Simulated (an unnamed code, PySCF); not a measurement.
# How long does CCSD(T) take for C3H5N?

C3H5N has 9 atoms, and is taken here as neutral and with spin multiplicity 1. A run at the CCSD(T)/def2-TZVPP level (194 basis functions) finished in 53 s in the unnamed code, on 2 threads of an Arm Neoverse V1.

Neighbour distances: C–N 1.34 to 1.45 Å, C–C 1.20 Å, N–H 1.01 Å, C–H 1.06 to 1.10 Å. Single points, computed with the unnamed code. Settings: def2-TZVPP (194 functions). Each run used 2 threads of an Arm Neoverse V1.

| Method | Energy (hartree) | Correlation energy (hartree) | HOMO–LUMO gap (eV) | Wall time | Notes |
| --- | --- | --- | --- | --- | --- |
| PBE-D4 | −171.83931 | – | – | 1.8 s |  |
| r²SCAN-D4 | −171.95308 | – | – | 3.5 s |  |
| B3LYP-D4 | −172.07474 | – | – | 2.5 s |  |
| PBE0-D4 | −171.85202 | – | 7.07 | 2.3 s |  |
| ωB97M-V | −171.98158 | – | – | 7.5 s |  |
| CCSD(T) | −171.69047 | −0.74341 | – | 53 s | 4 frozen orbitals |

With matching settings and hardware, r²SCAN-D4 took about 2.0 times as long as PBE-D4, ωB97M-V about 4.3 times and CCSD(T) about 30 times.

Neighbour distances: C–N 1.34 to 1.45 Å, C–C 1.20 Å, N–H 1.01 Å, C–H 1.06 to 1.10 Å. Single points with forces, computed with PySCF 2.14.0. Settings: 6-311G** (102 functions). Hardware for each run: 1 thread of an Intel Xeon at 2.5 GHz (Skylake/Cascade Lake).

| Method | Energy (hartree) | HOMO–LUMO gap (eV) | Dipole (D) |
| --- | --- | --- | --- |
| TPSS | −172.06429 | 5.28 | 1.88 |
| ωB97X | −171.98624 | 11.67 | 1.85 |

The CCSD(T)/def2-TZVPP run was launched with `dft run in.yaml --threads 2 --pin off --events-out ev --progress --plain --max-ram 4352MiB`.

Each time is the wall time of a single run on a shared host, where other jobs can slow it. The unnamed code was a development build of December 2026, and later builds may differ in speed. Unless noted, its times include a search for a lower state from other starts. Results belong to these settings; their convergence is not shown here.
